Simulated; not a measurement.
# How long does CCSD(T) take for CH7AlO2Si?

CH7AlO2Si (SMILES [CH3][Al]([OH])[SiH2]O) has 12 atoms, and is taken here as neutral and with spin multiplicity 1. A run at the CCSD(T)/def2-TZVPP level (275 basis functions) took 2.3 min, on 4 threads of an Intel Xeon Platinum 8375C (Ice Lake). Every run below took under five minutes.

Neighbour distances include: Al–Si 2.47 Å, Si–O 1.67 Å, Al–O 1.70 Å, Al–C 1.95 Å. Single points, computed with an electronic-structure code. Each run used 4 threads of an Intel Xeon Platinum 8375C (Ice Lake).

| Method | Basis | Energy (hartree) | Correlation energy (hartree) | HOMO–LUMO gap (eV) | Dipole (D) | Wall time | Notes |
| --- | --- | --- | --- | --- | --- | --- | --- |
| PBE-D4 | def2-TZVPP (275 functions) | −724.39266 | – | 3.85 | 1.09 | 2.7 s | also forces |
| r²SCAN-D4 | def2-TZVPP (275 functions) | −724.74438 | – | 4.32 | 1.11 | 5.5 s | also forces |
| PBE0-D4 | def2-TZVPP (275 functions) | −724.45172 | – | 5.76 | – | 3.4 s |  |
| ωB97M-V | def2-TZVPP (275 functions) | −724.78081 | – | 9.43 | 1.12 | 12 s | also forces |
| ωB97X-V | def2-TZVPP (275 functions) | −724.74529 | – | 9.92 | – | 8.5 s |  |
| B2PLYP | def2-TZVPP (275 functions) | −724.52287 | – | – | – | 6.5 s | 13 frozen orbitals |
| MP2 | def2-QZVPP (521 functions) | −723.68620 | −0.92881 | – | – | 24 s | 13 frozen orbitals |
| CCSD(T) | def2-TZVPP (275 functions) | −723.66851 | −0.93704 | – | – | 2.3 min | 13 frozen orbitals |

On like hardware and at like settings, r²SCAN-D4/def2-TZVPP took about 2.1 times as long as PBE-D4/def2-TZVPP, and ωB97M-V/def2-TZVPP about 4.3 times. No ratio to PBE-D4/def2-TZVPP is drawn for the other higher levels, since the runs differ in settings.

The CCSD(T)/def2-TZVPP run was launched with `dft run in.yaml --threads 4 --pin off --events-out ev --progress --plain --max-ram 10444MiB`.

Each time is the wall time of a single run on a host shared with other jobs, which makes it rough. The times of the program are those of a development build of December 2026. Unless noted, its times include a search for a lower state from other starts. Results belong to these settings; their convergence is not shown here.
